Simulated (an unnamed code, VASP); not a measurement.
How long does r²SCAN take for CsCuF4?

The system is a crystal of composition CsCuF4. A relaxation of cell and atoms at the r²SCAN+rVV10 level (12 atoms, 4×4×4 k mesh) took 2.5 min in the unnamed code, on 4 threads of an Arm Neoverse V1.

Starting cell: 12 atoms, space group I4/mcm, edges of 7.439, 7.438 and 6.341 Å, angles of 64.8°, 64.8° and 50.5°, 19.89 Å³ per atom. Relaxation of cell and atoms, computed with the unnamed code. Settings: plane waves to 500 eV with PAW; a 4×4×4 k mesh; no spin polarisation. r²SCAN+rVV10 took 2.5 min on 4 threads of an Arm Neoverse V1. Result: relaxed volume 18.54 Å³/atom, gap 2.04 eV.

The cell is the same as at the start above. Single point with forces, stress and fields on a grid, run with VASP 6.6.1. Settings: plane waves to 600 eV with PAW (Cs_sv, Cu, F); a 4×4×4 k mesh; no spin polarisation; PBEsol. Result: gap 1.49 eV, pressure 0.4 GPa, largest force 0.196 eV/Å.

The r²SCAN+rVV10 run was launched with:
    dft run input.yaml --threads 4 --pin off --max-ram 4608MiB --backend cpu --events-out ev --progress --plain --runs-dir out

Each time is the wall time of a single run on a host shared with other jobs, which makes it rough. The unnamed code was a development build of December 2026, and later builds may differ in speed. Gaps are read on the k mesh, which can miss the band edges. Results belong to these settings; their convergence is not shown here.
